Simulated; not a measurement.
# The cost of calculations on C2H3BO

C2H3BO has 7 atoms, and is taken here with a charge of +1 and with spin multiplicity 2. A run at the CCSD(T)/def2-TZVPP level (166 basis functions) needed 2.1 min, on 2 threads of an Arm Neoverse V1.

Neighbour distances include: C–O 1.32 Å, C–C 1.35 Å, B–C 1.47 Å, O–H 0.96 Å. Single points, computed with an electronic-structure code. Settings: unrestricted. Each one ran with 2 threads of an Arm Neoverse V1.

| Method | Basis | Energy (hartree) | Correlation energy (hartree) | Wall time | Notes |
| --- | --- | --- | --- | --- | --- |
| PBE-D4 | def2-TZVPP (166 functions) | −177.50293 | – | 6.5 s |  |
| r²SCAN-D4 | def2-TZVPP (166 functions) | −177.61840 | – | 14 s |  |
| B3LYP-D4 | def2-TZVPP (166 functions) | −177.72347 | – | 20 s |  |
| PBE0-D4 | def2-TZVPP (166 functions) | −177.50567 | – | 11 s |  |
| ωB97M-V | def2-TZVPP (166 functions) | −177.64409 | – | 84 s |  |
| B2PLYP | def2-TZVPP (166 functions) | −177.56274 | – | 23 s | 4 frozen orbitals |
| MP2 | def2-QZVPP (318 functions) | −177.32402 | −0.62497 | 84 s | 4 frozen orbitals |
| CCSD(T) | def2-TZVPP (166 functions) | −177.32924 | −0.63795 | 2.1 min | 4 frozen orbitals |

No ratio to PBE-D4/def2-TZVPP is drawn for the higher levels, because of different settings or searches for a lower state.

The CCSD(T)/def2-TZVPP run was launched with `dft run in.yaml --threads 2 --pin off --events-out ev --progress --plain --max-ram 4352MiB`.

Each time is the wall time of a single run on a shared host, where other jobs can slow it. The times of the program are those of a development build of December 2026. Unless noted, its times include a search for a lower state from other starts. Results belong to these settings; their convergence is not shown here.
